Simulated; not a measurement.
# Timings for C4H9N3Si: r²SCAN, CCSD(T) and more

C4H9N3Si (SMILES N#C[SiH]1NCCCN1) has 17 atoms, and is taken here as neutral and with spin multiplicity 1. A run at the CCSD(T)/def2-SVP level (161 basis functions) finished in 59 s, on 4 threads of an Arm Neoverse V1.

Neighbour distances include: Si–N 1.71 Å, Si–C 1.89 Å, C–N 1.16 to 1.45 Å, C–C 1.52 Å. Single points, computed with an electronic-structure code. Each one ran with 4 threads of an Arm Neoverse V1.
- MP2 (def2-TZVPP, 385 functions; 12 frozen orbitals): 14 s; energy −610.56314 hartree, correlation energy −1.37458 hartree
- CCSD(T) (def2-SVP, 161 functions; 12 frozen orbitals): 59 s; energy −609.93683 hartree, correlation energy −1.22129 hartree

No ratio is drawn from the two times, since the runs differ in settings.

Another geometry was used too. Neighbour distances include: Si–N 1.71 to 1.72 Å, Si–C 1.87 Å, C–N 1.14 to 1.45 Å, C–C 1.53 Å. Single point, run with an electronic-structure code. Settings: def2-SVP (161 functions); no search from other starts. r²SCAN-D4 took 2.6 s on 4 threads of an Arm Neoverse V1. Result: energy −611.08008 hartree.

The CCSD(T)/def2-SVP run was launched with `dft run input.yaml --threads 4 --pin off --max-ram 7830MiB --events-out events.jsonl --progress --plain --runs-dir runs`.

Times are wall-clock times, each measured once on a shared host, where other jobs can slow it. The times of the program are those of a development build of December 2026. Unless noted, its times include a search for a lower state from other starts. The results hold for the settings shown, and need not be converged.
